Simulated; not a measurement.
# C2H8N2 at 11 levels of theory: results, times and hardware

C2H8N2 (SMILES CC(N)N) has 12 atoms, and is taken here as neutral and with spin multiplicity 1. A run at the CCSD(T)/def2-TZVPP level (236 basis functions) finished in 4.6 min, on 2 threads of an Intel Xeon Platinum 8259CL (Cascade Lake). Every run below took under five minutes.

Neighbour distances: C–N 1.45 Å, C–C 1.52 Å, N–H 1.01 Å, C–H 1.09 to 1.10 Å. Single points, run with an electronic-structure code. Hardware for each run: 2 threads of an Intel Xeon Platinum 8259CL (Cascade Lake).

| Method | Basis | Energy (hartree) | Correlation energy (hartree) | HOMO–LUMO gap (eV) | Dipole (D) | Wall time | Notes |
| --- | --- | --- | --- | --- | --- | --- | --- |
| BLYP-D4 | def2-TZVPP (236 functions) | −190.53326 | – | 5.35 | – | 3.4 s |  |
| revPBE-D4 | def2-TZVPP (236 functions) | −190.57152 | – | 5.49 | – | 3.1 s |  |
| B97M-V | def2-TZVPP (236 functions) | −190.58878 | – | 6.14 | – | 11 s |  |
| r²SCAN-D4 | def2-TZVPP (236 functions) | −190.49470 | – | 6.54 | 1.27 | 6.5 s | also forces |
| HSE06-D4 | def2-TZVPP (236 functions) | −190.37562 | – | 6.97 | – | 4.3 s |  |
| PBE0-D4 | def2-TZVPP (236 functions) | −190.38703 | – | 7.74 | – | 3.9 s |  |
| ωB97X-V | def2-TZVPP (236 functions) | −190.55005 | – | 12.08 | – | 11 s |  |
| PBE-QIDH | def2-TZVPP (236 functions) | −190.35725 | – | – | – | 8.5 s | 4 frozen orbitals |
| MP2 | def2-QZVPP (468 functions) | −190.21486 | −0.84064 | – | – | 32 s | 4 frozen orbitals |
| RPA@PBE | def2-TZVPP (236 functions) | −190.61247 | −1.28613 | – | – | 8.5 s | 4 frozen orbitals |
| CCSD(T) | def2-TZVPP (236 functions) | −190.22049 | −0.85584 | – | – | 4.6 min | 4 frozen orbitals |

At the same numerical settings on the same kind of machine, PBE-QIDH/def2-TZVPP took about 2.5 times as long as BLYP-D4/def2-TZVPP, RPA@PBE/def2-TZVPP about 2.5 times and CCSD(T)/def2-TZVPP about 81 times. No ratio to BLYP-D4/def2-TZVPP is drawn for r²SCAN-D4/def2-TZVPP or MP2/def2-QZVPP, since the runs differ in settings.

The CCSD(T)/def2-TZVPP run was launched with `dft run in.yaml --threads 2 --pin off --events-out ev --progress --plain --max-ram 4352MiB`.

Times are wall-clock times, each measured once on a host shared with other jobs, which makes it rough. The times of the program are those of a development build of December 2026. Unless noted, its times include a search for a lower state from other starts. Results belong to these settings; their convergence is not shown here.
